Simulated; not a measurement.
# What BLYP and CCSD(T) cost for CH11GeNSi2

CH11GeNSi2 (SMILES C[SiH2][N]([SiH3])[GeH3]) has 16 atoms, and is taken here as neutral and with spin multiplicity 1. A run at the CCSD(T)/def2-SVP level (151 basis functions) finished in 23 s, on 4 threads of an Arm Neoverse V2. Every run below took under a minute.

Neighbour distances include: Ge–N 1.85 Å, Si–N 1.73 Å, Si–C 1.86 Å, Ge–H 1.54 Å. Single points, computed with an electronic-structure code. Each one ran with 4 threads of an Arm Neoverse V2.

| Method | Basis | Energy (hartree) | Correlation energy (hartree) | HOMO–LUMO gap (eV) | Dipole (D) | Wall time | Notes |
| --- | --- | --- | --- | --- | --- | --- | --- |
| BLYP-D4 | def2-TZVPP (348 functions) | −2755.59012 | – | 5.13 | – | 3.6 s |  |
| revPBE-D4 | def2-TZVPP (348 functions) | −2755.29237 | – | 5.16 | – | 3.5 s |  |
| B97M-V | def2-TZVPP (348 functions) | −2755.03924 | – | 5.67 | – | 17 s |  |
| r²SCAN-D4 | def2-TZVPP (348 functions) | −2755.45926 | – | 5.66 | 1.14 | 8.5 s | also forces |
| HSE06-D4 | def2-TZVPP (348 functions) | −2754.93935 | – | 6.43 | – | 7.5 s |  |
| PBE0-D4 | def2-TZVPP (348 functions) | −2754.95934 | – | 7.20 | – | 6.5 s |  |
| ωB97X-V | def2-TZVPP (348 functions) | −2755.27260 | – | 11.57 | – | 15 s |  |
| PBE-QIDH | def2-TZVPP (348 functions) | −2754.44598 | – | – | – | 11 s | 21 frozen orbitals |
| MP2 | def2-TZVPP (348 functions) | −2752.99108 | −0.90885 | – | – | 7.5 s | 21 frozen orbitals |
| RPA@PBE | def2-TZVPP (348 functions) | −2753.57870 | −1.58227 | – | – | 11 s | 21 frozen orbitals |
| CCSD(T) | def2-SVP (151 functions) | −2752.34072 | −0.84520 | – | – | 23 s | 21 frozen orbitals |

With matching settings and hardware, PBE-QIDH/def2-TZVPP took about 3.1 times as long as BLYP-D4/def2-TZVPP, MP2/def2-TZVPP about 2.1 times and RPA@PBE/def2-TZVPP about 3.0 times. No ratio to BLYP-D4/def2-TZVPP is drawn for r²SCAN-D4/def2-TZVPP or CCSD(T)/def2-SVP, since the runs differ in settings.

The CCSD(T)/def2-SVP run was launched with `dft run in.yaml --threads 4 --pin off --events-out ev --progress --plain --max-ram 11315MiB`.

Each time is the wall time of a single run on a shared host, where other jobs can slow it. The times of the program are those of a development build of December 2026. Unless noted, its times include a search for a lower state from other starts. Results belong to these settings; their convergence is not shown here.
